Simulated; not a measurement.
# What PBE and HSE06 cost for CuAl16O24

The system is a supercell of composition CuAl16O24 with a charge of −1 per cell. A run at the HSE06 level (41 atoms, 1×1×1 shifted k mesh) took 26 s, on 8 threads of an AMD EPYC 7R43 (Zen 3), building on an earlier run. Every run below took under a minute.

Cell: 41 atoms, edges of 5.181, 10.361 and 10.361 Å, angles of 55.3°, 8.54 Å³ per atom. Single points with forces, computed with an electronic-structure code. Settings: a 1×1×1 shifted k mesh; no spin polarisation. Each one ran with 8 threads of an AMD EPYC 7R43 (Zen 3).

| Method | Basis | Gap (eV) | Largest force (eV/Å) | Wall time | Notes |
| --- | --- | --- | --- | --- | --- |
| PBE | PAW (an earlier set), 550 eV | 2.14 | 0.009 | 4.6 s |  |
| r²SCAN | PAW (an earlier set), 500 eV | 2.45 | 0.282 | 6.3 s |  |
| HSE06 | PAW (an earlier set), 420 eV | 3.04 | 0.434 | 26 s | started from an earlier run; also populations and analysis of states |

No ratio to PBE is drawn for r²SCAN or HSE06, since the runs differ in settings. At one k point in this cell, the results of HSE06 may be off.

The HSE06 run was launched with `dft run input.yaml --threads 8 --pin off --max-ram 18841MiB --backend cpu --events-out ev --progress --plain --runs-dir out`.

Times are wall-clock times, each measured once on a host shared with other jobs, which makes it rough. The program was a development build of December 2026, and later builds may differ in speed. Gaps lie between the cell's highest filled and lowest empty level on the k mesh. The 1×1×1 mesh is coarse, and a denser one would cost more. The results hold for the settings shown, and need not be converged.
